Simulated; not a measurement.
# The cost of calculations on CH5BCl

CH5BCl has 8 atoms, and is taken here as neutral and with spin multiplicity 2. A geometry optimisation at the B3LYP/6-31G* level (59 basis functions) needed 21 s, on 1 thread of an Arm Neoverse V1.

Neighbour distances at the start: B–Cl 1.82 Å, C–H 1.08 Å, B–H 1.19 Å. No bond of normal length joins BH2Cl and CH3, which come within 2.99 Å. Geometry optimisation, run with an electronic-structure code. Settings: 6-31G* (59 functions); unrestricted. B3LYP took 21 s on 1 thread of an Arm Neoverse V1. Result: energy −526.10822 hartree, dipole 0.58 D.

Neighbour distances at the start: B–Cl 1.75 Å, C–H 1.10 Å, B–H 1.20 to 1.21 Å. No bond of normal length joins BH2Cl and CH3, which come within 2.32 Å. Geometry optimisation, run with an electronic-structure code. Settings: def2-SVP (71 functions); unrestricted. PBE took 14 s on 2 threads of an Arm Neoverse V2. Result: energy −525.60045 hartree, dipole 0.29 D.

The B3LYP/6-31G* run was launched with `dft run input.yaml --threads 1 --pin off --max-ram 2048MiB --backend cpu --events-out ev --progress --plain --runs-dir out`.

Times are wall-clock times, each measured once on a host shared with other jobs, which makes it rough. The times of the program are those of a development build of December 2026. Unless noted, its times include a search for a lower state from other starts. The results hold for the settings shown, and need not be converged.
